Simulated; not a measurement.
# What HF and PBE0 cost for CH7AlFNOSi

CH7AlFNOSi (SMILES [NH2][AlH][SiH](O)CF) has 13 atoms, and is taken here as neutral and with spin multiplicity 1. A geometry optimisation at the PBE0-D4/STO-3G level (45 basis functions) finished in 1.9 min, on 1 thread of an Arm Neoverse V1. Every run below took under five minutes.

Neighbour distances at the start include: Al–Si 2.37 Å, Si–O 1.66 Å, Al–N 1.92 Å, Si–C 1.85 Å. Geometry optimisations, run with an electronic-structure code.
- HF (def2-SVP, 127 functions): 43 s on 2 threads of an AMD EPYC 7B13 (Zen 3); energy −801.22582 hartree, dipole 1.43 D
- PBE0-D4 (STO-3G, 45 functions): 1.9 min on 1 thread of an Arm Neoverse V1; energy −793.64397 hartree, dipole 1.91 D

No ratio is drawn from the two times, since the runs differ in hardware and settings.

The PBE0-D4/STO-3G run was launched with `dft run input.yaml --threads 1 --pin off --max-ram 2048MiB --backend cpu --events-out ev --progress --plain --runs-dir out`.

Each time is the wall time of a single run on a host shared with other jobs, which makes it rough. The times of the program are those of a development build of December 2026. Unless noted, its times include a search for a lower state from other starts. The results hold for the settings shown, and need not be converged.
